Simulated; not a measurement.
What BLYP and CCSD(T) cost for CH6B2GeO

CH6B2GeO has 11 atoms, and is taken here as neutral and with spin multiplicity 1. A run at the CCSD(T)/def2-TZVPP level (256 basis functions) needed 54 s, on 4 threads of an Intel Xeon 6975P-C (Granite Rapids). Every run below took under a minute.

Neighbour distances include: Ge–C 1.96 Å, B–O 1.40 Å, B–C 1.56 Å, B–B 1.86 Å. Single points, run with an electronic-structure code. Hardware for each run: 4 threads of an Intel Xeon 6975P-C (Granite Rapids).

Method      Basis                       Energy (hartree)  Correlation energy (hartree)  HOMO–LUMO gap (eV)  Dipole (D)  Wall time  Notes
BLYP-D4     def2-TZVPP (256 functions)  −2243.75881       –                             5.06                –           1.4 s
revPBE-D4   def2-TZVPP (256 functions)  −2243.56399       –                             5.09                –           1.4 s
B97M-V      def2-TZVPP (256 functions)  −2243.37474       –                             5.68                –           4.0 s
r²SCAN-D4   def2-TZVPP (256 functions)  −2243.65190       –                             5.61                1.34        2.5 s      also forces
HSE06-D4    def2-TZVPP (256 functions)  −2243.28744       –                             6.49                –           2.2 s
PBE0-D4     def2-TZVPP (256 functions)  −2243.29717       –                             7.27                –           1.8 s
r²SCAN0-D4  def2-TZVPP (256 functions)  −2243.61850       –                             7.63                –           2.6 s
PBE-QIDH    def2-TZVPP (256 functions)  −2242.94110       –                             –                   –           3.6 s      13 frozen orbitals
MP2         def2-QZVPP (497 functions)  −2242.28970       −1.16102                      –                   –           16 s       13 frozen orbitals
RPA@PBE     def2-TZVPP (256 functions)  −2242.41037       −1.40091                      –                   –           3.5 s      13 frozen orbitals
CCSD(T)     def2-TZVPP (256 functions)  −2242.00370       −0.92479                      –                   –           54 s       13 frozen orbitals

With matching settings and hardware, PBE-QIDH/def2-TZVPP took about 2.6 times as long as BLYP-D4/def2-TZVPP, RPA@PBE/def2-TZVPP about 2.6 times and CCSD(T)/def2-TZVPP about 40 times. No ratio to BLYP-D4/def2-TZVPP is drawn for r²SCAN-D4/def2-TZVPP or MP2/def2-QZVPP, since the runs differ in settings.

Times are wall-clock times, each measured once on a host shared with other jobs, which makes it rough. The times of the program are those of a development build of December 2026. Unless noted, its times include a search for a lower state from other starts. The results hold for the settings shown, and need not be converged.
